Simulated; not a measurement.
# The cost of calculations on Ti24CuO48

The system is a supercell of composition Ti24CuO48 with a charge of +1 per cell. A run at the HSE06 level (73 atoms, 1×1×1 shifted k mesh) finished in 19 s, on one NVIDIA GB200 GPU and 8 threads of an Arm Neoverse V2.

Cell: 73 atoms, edges of 9.183, 9.183 and 8.817 Å, angles of 90°, 10.18 Å³ per atom. Single points with forces, populations and analysis of states, run with an electronic-structure code. Settings: a 1×1×1 shifted k mesh; no spin polarisation; symmetry off.

| Method | Basis | Gap (eV) | Largest force (eV/Å) | Wall time | Hardware |
| --- | --- | --- | --- | --- | --- |
| PBE | PAW, 420 eV | 1.12 | 0.203 | 3.2 s | 1 × NVIDIA H100 + 4 threads, AMD EPYC 7R13 (Zen 3) |
| r²SCAN | PAW, 500 eV | 1.25 | 0.060 | 5.4 s | 1 × NVIDIA H100 + 4 threads, AMD EPYC 7R13 (Zen 3) |
| HSE06 | PAW, 420 eV | 2.38 | 0.423 | 19 s | 1 × NVIDIA GB200 + 8 threads, Arm Neoverse V2 |
| PBE0 | PAW, 420 eV | 3.14 | 0.439 | 29 s | 1 × NVIDIA H100 + 4 threads, AMD EPYC 7R13 (Zen 3) |

No ratio to PBE is drawn for r²SCAN, HSE06 or PBE0, because of different hardware or settings or a GPU on a shared host. The gap is 1.26 eV wider with HSE06 than with PBE.

The HSE06 run was launched with `dft run in.yaml --threads 8 --pin off --max-ram 118750MiB --runs-dir r --events-out ev --progress --plain --backend cuda --devices 0, --max-vram 170GiB`.

Each time is the wall time of a single run on a shared host, where other jobs can slow it. Other jobs may have used the GPU too. The program was a development build of December 2026, and later builds may differ in speed. Gaps lie between the cell's highest filled and lowest empty level on the k mesh. The 1×1×1 mesh is coarse, and a denser one would cost more. The results hold for the settings shown, and need not be converged.
